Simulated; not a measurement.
C4H16O8SiZr: results and run times by method

C4H16O8SiZr has 30 atoms, and is taken here as neutral and with spin multiplicity 1. A run at the CCSD(T)/def2-SVP level (280 basis functions) needed 14 s, on one NVIDIA H100 GPU and 4 threads of an AMD EPYC 7R13 (Zen 3).

Neighbour distances include: Zr–Si 3.13 Å, Zr–O 1.93 to 2.25 Å, Si–O 1.65 to 1.88 Å, C–O 1.40 to 1.41 Å. The geometry comes from a search for a transition state. Single points, computed with an electronic-structure code. Settings: core potential. Each run used one NVIDIA H100 GPU and 4 threads of an AMD EPYC 7R13 (Zen 3).

Method     Basis                     Energy (hartree)  Dipole (D)  Wall time  Notes
LDA        def2-TZVPP                −1094.13345       1.01        3.5 s      also forces
PBE-D4     def2-TZVPP                −1100.20058       0.98        3.6 s      also forces
B97M-V     def2-TZVPP                −1100.92464       0.99        6.0 s      also forces
r²SCAN-D4  def2-TZVPP                −1100.79478       0.95        4.2 s      also forces
B3LYP-D4   def2-TZVPP                −1101.26335       0.92        4.1 s      also forces
PBE0-D4    def2-TZVPP                −1100.21669       0.93        3.8 s      also forces
ωB97M-V    def2-TZVPP                −1100.81185       0.92        6.7 s      also forces
PBE-QIDH   def2-TZVPP                −1099.96176       –           5.1 s
MP2        def2-TZVPP                −1099.03538       –           3.4 s
CCSD(T)    def2-SVP (280 functions)  −1097.45933       –           14 s

No ratio to PBE-D4/def2-TZVPP is drawn for the higher levels, because of different settings or a GPU on a shared host.

Each time is the wall time of a single run on a shared host, where other jobs can slow it. Other jobs may have used the GPU too. The times of the program are those of a development build of December 2026. Unless noted, its times include a search for a lower state from other starts. The results hold for the settings shown, and need not be converged.
